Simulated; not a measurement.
# The cost of calculations on C3H4Ca

C3H4Ca has 8 atoms, and is taken here as neutral and with spin multiplicity 1. A run at the r²SCAN-D4/def2-SVP level (86 basis functions) finished in 3.3 s, on 2 threads of an Intel Xeon at 2.5 GHz (Skylake/Cascade Lake). Every run below took under ten seconds.

Neighbour distances: Ca–C 2.36 to 2.91 Å, C–C 1.38 to 1.52 Å, C–H 1.07 to 1.11 Å. Single points, run with an electronic-structure code. Each one ran with 2 threads of an Intel Xeon at 2.5 GHz (Skylake/Cascade Lake).
- r²SCAN-D4 (def2-SVP, 86 functions; no search from other starts): 3.3 s; energy −793.87377 hartree, HOMO–LUMO gap 0.35 eV
- HF (STO-3G, 32 functions): 0.46 s; energy −784.30549 hartree

No cost ratio is given, since the runs differ in settings.

The r²SCAN-D4/def2-SVP run was launched with `dft run input.yaml --threads 2 --pin off --max-ram 4350MiB --events-out events.jsonl --progress --plain --runs-dir runs`.

Times are wall-clock times, each measured once on a shared host, where other jobs can slow it. The program was a development build of December 2026, and later builds may differ in speed. Unless noted, its times include a search for a lower state from other starts. Results belong to these settings; their convergence is not shown here.
